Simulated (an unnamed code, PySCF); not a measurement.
# C3H8B at 15 levels of theory: results, times and hardware

C3H8B (SMILES [CH2]B(C)C) has 12 atoms, and is taken here as neutral and with spin multiplicity 2. A run at the CCSD(T)/def2-TZVPP level (236 basis functions) finished in 12 min in the unnamed code, on 4 threads of an Arm Neoverse V2.

Neighbour distances: B–C 1.54 to 1.57 Å, C–H 1.09 to 1.10 Å. Single points, run with the unnamed code. Settings: unrestricted. Hardware for each run: 4 threads of an Arm Neoverse V2.

| Method | Basis | Energy (hartree) | Correlation energy (hartree) | Dipole (D) | Wall time | Notes |
| --- | --- | --- | --- | --- | --- | --- |
| LDA | def2-TZVPP (236 functions) | −142.54635 | – | – | 1.1 s |  |
| BLYP-D4 | def2-TZVPP (236 functions) | −143.92138 | – | – | 2.1 s |  |
| B97M-V | def2-TZVPP (236 functions) | −144.01295 | – | – | 8.5 s |  |
| r²SCAN-D4 | def2-TZVPP (236 functions) | −143.90453 | – | 0.33 | 4.4 s | also forces |
| HSE06-D4 | def2-TZVPP (236 functions) | −143.80285 | – | – | 3.3 s |  |
| PBE0-D4 | def2-TZVPP (236 functions) | −143.81324 | – | – | 3.0 s |  |
| r²SCAN0-D4 | def2-TZVPP (236 functions) | −143.89738 | – | – | 5.5 s |  |
| PBE-QIDH | def2-TZVPP (236 functions) | −143.78555 | – | – | 4.2 s | 4 frozen orbitals |
| MP2 | def2-QZVPP (468 functions) | −143.62278 | −0.63653 | – | 17 s | 4 frozen orbitals |
| RPA@PBE | def2-TZVPP (236 functions) | −144.00315 | −1.05974 | – | 5.5 s | 4 frozen orbitals |
| CCSD(T) | def2-TZVPP (236 functions) | −143.65447 | −0.67502 | – | 12 min | 4 frozen orbitals |

No ratio to LDA/def2-TZVPP is drawn for the higher levels, because of different settings or searches for a lower state.

Another geometry was used too. Neighbour distances: B–C 1.55 to 1.58 Å, C–H 1.10 to 1.11 Å. Single points, computed with PySCF 2.14.0 (with in-house routines). Settings: def2-TZVP (172 functions); unrestricted; density fitting. Each run used 1 thread of an Arm Neoverse V1.

| Method | Energy (hartree) | Dipole (D) |
| --- | --- | --- |
| PBE-D3(BJ) | −143.77767 | 0.38 |
| M06-L | −143.97717 | 0.36 |
| HF | −142.97586 | 0.33 |
| PBE0-D3(BJ) | −143.81090 | 0.38 |

The CCSD(T)/def2-TZVPP run was launched with `dft run in.yaml --threads 4 --pin off --events-out ev --progress --plain --max-ram 10444MiB`.

Times are wall-clock times, each measured once on a shared host, where other jobs can slow it. The unnamed code was a development build of December 2026, and later builds may differ in speed. Unless noted, its times include a search for a lower state from other starts. The results hold for the settings shown, and need not be converged.
